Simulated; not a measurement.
# Sn3GeP: results and run times by method

The system is a crystal of composition Sn3GeP. A run at the r²SCAN level (10 atoms, 8×8×4 k mesh) needed 79 s, on 1 thread of an Intel Xeon 6975P-C (Granite Rapids).

Cell: 10 atoms, space group Cmcm, edges of 6.884, 6.884 and 9.294 Å, angles of 90°, 90° and 144.2°, 25.73 Å³ per atom. Single points with forces and stress, computed with an electronic-structure code. Settings: an 8×8×4 k mesh; no spin polarisation. Each run used 1 thread of an Intel Xeon 6975P-C (Granite Rapids).
- PBE (plane waves to 420 eV with PAW; also bands on a path, DOS, Bader charges, populations and fields on a grid): 3.7 min; no gap, pressure 0.0 GPa, largest force 0.001 eV/Å
- r²SCAN (plane waves to 500 eV with PAW): 79 s; no gap, pressure −1.4 GPa, largest force 0.242 eV/Å

No ratio is drawn from the two times, since the runs differ in settings.

The r²SCAN run was launched with `dft run input.yaml --threads 1 --pin off --max-ram 2560MiB --backend cpu --events-out ev --progress --plain --runs-dir out`.

Each time is the wall time of a single run on a host shared with other jobs, which makes it rough. The times of the program are those of a development build of December 2026. Results belong to these settings; their convergence is not shown here.
